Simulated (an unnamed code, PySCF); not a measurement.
# Timings for C3H5F3O: KT3 and more

C3H5F3O (SMILES OCCC(F)(F)F) has 12 atoms, and is taken here as neutral and with spin multiplicity 1. A run at the MP2/def2-TZVPP level (287 basis functions) finished in the unnamed code, on 2 threads of an Intel Xeon.

Neighbour distances include: C–F 1.34 Å, C–O 1.41 Å, C–C 1.50 to 1.52 Å, O–H 0.96 Å. NMR calculations, computed with PySCF 2.14.0 (with in-house routines). Settings: pcSseg-2 (322 functions); density fitting. Hardware for each run: 1 thread of an AMD EPYC 7R43 (Zen 3).

| Method | Mean C shielding (ppm) | Mean H shielding (ppm) | HOMO–LUMO gap (eV) | Wall time | Notes |
| --- | --- | --- | --- | --- | --- |
| KT3 | 102.2 | 29.17 | 6.26 | 71 s |  |
| B97-2 | 104.8 | 29.19 | 8.47 | 41 s |  |
| PBE0 | 104.8 | 29.07 | 8.73 | 64 s | also field gradients and fields on a grid |
| ωB97X-D | 105.0 | 29.19 | 12.42 | 59 s |  |

On like hardware and at like settings, ωB97X-D took about 0.82 times as long as KT3. A ratio under one can come from fewer iterations or a quieter host. No ratio to KT3 is drawn for PBE0, since the runs differ in settings.

Another geometry was used too. Neighbour distances include: C–F 1.34 to 1.35 Å, C–O 1.41 Å, C–C 1.51 to 1.53 Å, O–H 0.97 Å. Single points, computed with the unnamed code. Hardware for each run: 2 threads of an Intel Xeon.

| Method | Basis | Energy (hartree) | Correlation energy (hartree) | Notes |
| --- | --- | --- | --- | --- |
| MP2 | def2-TZVPP (287 functions) | −491.40228 | −1.48447 | 7 frozen orbitals |
| CCSD(T) | def2-SVP (123 functions) | −490.53443 | −1.21506 | 7 frozen orbitals |

Another geometry was used too. Neighbour distances include: C–F 1.34 Å, C–O 1.40 Å, C–C 1.51 to 1.54 Å, O–H 0.96 Å. Single point, computed with the unnamed code. Settings: def2-SVP (123 functions); no search from other starts. r²SCAN-D4 result: energy −491.48376 hartree.

The MP2/def2-TZVPP run was launched with `dft run input.yaml --threads 2 --pin off --max-ram 4350MiB --events-out events.jsonl --progress --plain --runs-dir runs`.

Each time is the wall time of a single run on a host shared with other jobs, which makes it rough. The results hold for the settings shown, and need not be converged.
